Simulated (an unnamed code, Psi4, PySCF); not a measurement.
# What PBE and CCSDT(Q) cost for CH2O2

CH2O2 has 5 atoms, and is taken here as neutral and with spin multiplicity 1. A run at the CCSDT(Q)/cc-pVTZ level (118 basis functions) took 37 s in the unnamed code, on one NVIDIA H100 GPU and 2 threads of an AMD EPYC 7R13 (Zen 3).

Neighbour distances: C–O 1.21 to 1.35 Å, O–H 0.98 Å, C–H 1.10 Å. Single points, computed with the unnamed code.

| Method | Basis | Energy (hartree) | Correlation energy (hartree) | HOMO–LUMO gap (eV) | Wall time | Hardware | Notes |
| --- | --- | --- | --- | --- | --- | --- | --- |
| BLYP | cc-pVQZ (225 functions) | −189.82696 | – | – | 7.0 s | 1 × NVIDIA H100 + 2 threads, AMD EPYC 7R13 (Zen 3) |  |
| PBE | cc-pVQZ (225 functions) | −189.65459 | – | 5.37 | 8.0 s | 1 × NVIDIA H100 + 2 threads, AMD EPYC 7R13 (Zen 3) |  |
| r²SCAN | cc-pVQZ (225 functions) | −189.75887 | – | – | 12 s | 1 × NVIDIA H100 + 2 threads, AMD EPYC 7R13 (Zen 3) |  |
| HF | cc-pVQZ (225 functions) | −188.85324 | – | – | 4.9 s | 1 thread, AMD EPYC 7R13 (Zen 3) | unrestricted |
| B3LYP | cc-pVQZ (225 functions) | −189.85709 | – | – | 12 s | 1 × NVIDIA H100 + 2 threads, AMD EPYC 7R13 (Zen 3) |  |
| PBE0 | cc-pVQZ (225 functions) | −189.64750 | – | 8.24 | 10 s | 1 × NVIDIA H100 + 2 threads, AMD EPYC 7R13 (Zen 3) |  |
| ωB97M-V | cc-pVQZ (225 functions) | −189.79561 | – | 13.06 | 10 s | 1 × NVIDIA H100 + 2 threads, AMD EPYC 7R13 (Zen 3) |  |
| PBE-QIDH | cc-pVQZ (225 functions) | −189.63468 | – | – | 9.5 s | 1 × NVIDIA H100 + 2 threads, AMD EPYC 7R13 (Zen 3) | 3 frozen orbitals |
| RPA@PBE | cc-pVQZ (225 functions) | −189.86638 | −1.05382 | – | 12 s | 1 × NVIDIA H100 + 2 threads, AMD EPYC 7R13 (Zen 3) | 3 frozen orbitals |
| CCSD(T) | cc-pVQZ (225 functions) | −189.56117 | −0.70792 | – | 2.3 s | 1 × NVIDIA H100 + 2 threads, AMD EPYC 7R13 (Zen 3) | 3 frozen orbitals |
| BCCD(T) | cc-pVQZ (225 functions) | −189.56142 | −0.70818 | – | 7.5 s | 1 × NVIDIA H100 + 2 threads, AMD EPYC 7R13 (Zen 3) | 3 frozen orbitals |
| CCSDT(Q) | cc-pVTZ (118 functions) | −189.50325 | −0.66470 | – | 37 s | 1 × NVIDIA H100 + 2 threads, AMD EPYC 7R13 (Zen 3) | 3 frozen orbitals |
| CCSDTQ | cc-pVDZ (52 functions) | −189.31074 | −0.53120 | – | 1.9 min | 1 × NVIDIA H100 + 2 threads, AMD EPYC 7R13 (Zen 3) | 3 frozen orbitals |
| full CI | STO-3G (17 functions) | −186.40517 | – | – | 7.0 s | 1 thread, AMD EPYC 7R13 (Zen 3) | 3 frozen orbitals |

No ratio to PBE/cc-pVQZ is drawn for the higher levels, because of different hardware or settings or a GPU on a shared host.

Neighbour distances at the start: C–O 1.19 to 1.34 Å, O–H 0.97 Å, C–H 1.10 Å. Geometry optimisations, run with the unnamed code.

| Method | Basis | Energy (hartree) | Correlation energy (hartree) | Dipole (D) | Wall time | Hardware | Notes |
| --- | --- | --- | --- | --- | --- | --- | --- |
| PBE-D4 | def2-TZVPP (121 functions) | −189.64904 | – | 1.49 | 7.5 s | 2 threads, Arm Neoverse V2 |  |
| r²SCAN-D4 | def2-TZVPP (121 functions) | −189.75281 | – | 1.54 | 12 s | 2 threads, Arm Neoverse V2 |  |
| B3LYP-D4 | def2-TZVPP (121 functions) | −189.85320 | – | 1.53 | 8.2 s | 2 threads, Arm Neoverse V2 |  |
| B2PLYP | def2-TZVPP (121 functions) | −189.72056 | – | – | 28 s | 2 threads, Arm Neoverse V2 | 3 frozen orbitals |
| MP2 | def2-TZVPP (121 functions) | −189.47773 | −0.62787 | – | 13 s | 2 threads, Arm Neoverse V2 | 3 frozen orbitals |
| CCSD(T) | cc-pV(T+d)Z | −189.50193 | −0.66130 | – | 99 s | 4 threads, Intel Xeon 6975P-C (Granite Rapids) | 3 frozen orbitals |

No ratio to PBE-D4/def2-TZVPP is drawn for the higher levels, because of different hardware or settings or possibly different numbers of steps.

Neighbour distances: C–O 1.19 to 1.34 Å, O–H 0.97 Å, C–H 1.10 Å. Single points, computed with PySCF 2.14.0. Settings: def2-TZVPP (121 functions); density fitting. Hardware for each run: 4 threads of an Intel Xeon Platinum 8488C (Sapphire Rapids).

| Method | Energy (hartree) | Correlation energy (hartree) | HOMO–LUMO gap (eV) | Dipole (D) | Notes |
| --- | --- | --- | --- | --- | --- |
| PBE-D4 | −189.64838 | – | 5.56 | 1.51 |  |
| r²SCAN-D4 | −189.75275 | – | 6.17 | 1.57 |  |
| PBE0-D4 | −189.64331 | – | 8.44 | 1.56 |  |
| PBE-QIDH | −189.61265 | – | – | – | 3 frozen orbitals |
| MP2 | −189.47725 | −0.62628 | – | – | 3 frozen orbitals |
| CCSD(T) | −189.50897 | −0.65800 | – | – | 3 frozen orbitals |

MP2 gives 95 % of the correlation energy of CCSD(T).

The geometry is the same as just above. Single points, computed with Psi4 1.11. Settings: cc-pVTZ (118 functions).

| Method | Energy (hartree) | Correlation energy (hartree) | HOMO–LUMO gap (eV) | Dipole (D) | Notes |
| --- | --- | --- | --- | --- | --- |
| PBE | −189.63630 | – | 5.58 | 1.50 | also forces |
| r²SCAN | −189.74383 | – | 6.20 | 1.56 | also forces |
| PBE0 | −189.63205 | – | 8.48 | 1.55 | also forces |
| CCSD(T) | −189.50167 | −0.65983 | – | – | 3 frozen orbitals |

No ratio to PBE is drawn for r²SCAN, PBE0 or CCSD(T), since the runs differ in hardware or settings.

The CCSDT(Q)/cc-pVTZ run was launched with `dft run in.yaml --threads 2 --pin off --events-out ev --progress --plain --max-ram 49920MiB --backend cuda --devices 0, --max-vram 37GiB`.

Times are wall-clock times, each measured once on a shared host, where other jobs can slow it. Other jobs may have used the GPU too. The unnamed code was a development build of December 2026, and later builds may differ in speed. Unless noted, its times include a search for a lower state from other starts. Results belong to these settings; their convergence is not shown here.
